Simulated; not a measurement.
# What LDA and CCSD(T) cost for CH8GaNO3

CH8GaNO3 (SMILES C[NH2+][Ga-]([OH])([OH])[OH]) has 14 atoms, and is taken here as neutral and with spin multiplicity 1. A run at the CCSD(T)/def2-SVP level (142 basis functions) took 29 s, on 4 threads of an Arm Neoverse V2. Every run below took under a minute.

Neighbour distances include: Ga–O 1.81 Å, Ga–N 2.07 Å, C–N 1.47 Å, O–H 0.96 Å. Single points, run with an electronic-structure code. Each run used 4 threads of an Arm Neoverse V2.

| Method | Basis | Energy (hartree) | Correlation energy (hartree) | HOMO–LUMO gap (eV) | Dipole (D) | Wall time | Notes |
| --- | --- | --- | --- | --- | --- | --- | --- |
| LDA | def2-TZVPP (315 functions) | −2242.98178 | – | 5.33 | – | 1.9 s |  |
| revPBE-D4 | def2-TZVPP (315 functions) | −2248.24585 | – | 5.30 | – | 3.1 s |  |
| B97M-V | def2-TZVPP (315 functions) | −2248.01666 | – | 5.90 | – | 14 s |  |
| r²SCAN-D4 | def2-TZVPP (315 functions) | −2248.29902 | – | 6.24 | 3.54 | 7.5 s | also forces |
| HSE06-D4 | def2-TZVPP (315 functions) | −2247.85262 | – | 7.09 | – | 6.0 s |  |
| PBE0-D4 | def2-TZVPP (315 functions) | −2247.86926 | – | 7.87 | – | 5.5 s |  |
| r²SCAN0-D4 | def2-TZVPP (315 functions) | −2248.22759 | – | 8.54 | – | 8.5 s |  |
| PBE-QIDH | def2-TZVPP (315 functions) | −2247.49297 | – | – | – | 9.5 s | 14 frozen orbitals |
| MP2 | def2-TZVPP (315 functions) | −2246.45255 | −1.36737 | – | – | 7.0 s | 14 frozen orbitals |
| RPA@PBE | def2-TZVPP (315 functions) | −2247.10766 | −2.11094 | – | – | 9.5 s | 14 frozen orbitals |
| CCSD(T) | def2-SVP (142 functions) | −2245.60321 | −1.16845 | – | – | 29 s | 14 frozen orbitals |

At the same numerical settings on the same kind of machine, PBE-QIDH/def2-TZVPP took about 5.1 times as long as LDA/def2-TZVPP, MP2/def2-TZVPP about 3.8 times and RPA@PBE/def2-TZVPP about 5.1 times. No ratio to LDA/def2-TZVPP is drawn for r²SCAN-D4/def2-TZVPP or CCSD(T)/def2-SVP, since the runs differ in settings.

The CCSD(T)/def2-SVP run was launched with `dft run in.yaml --threads 4 --pin off --events-out ev --progress --plain --max-ram 11315MiB`.

Each time is the wall time of a single run on a host shared with other jobs, which makes it rough. The times of the program are those of a development build of December 2026. Unless noted, its times include a search for a lower state from other starts. Results belong to these settings; their convergence is not shown here.
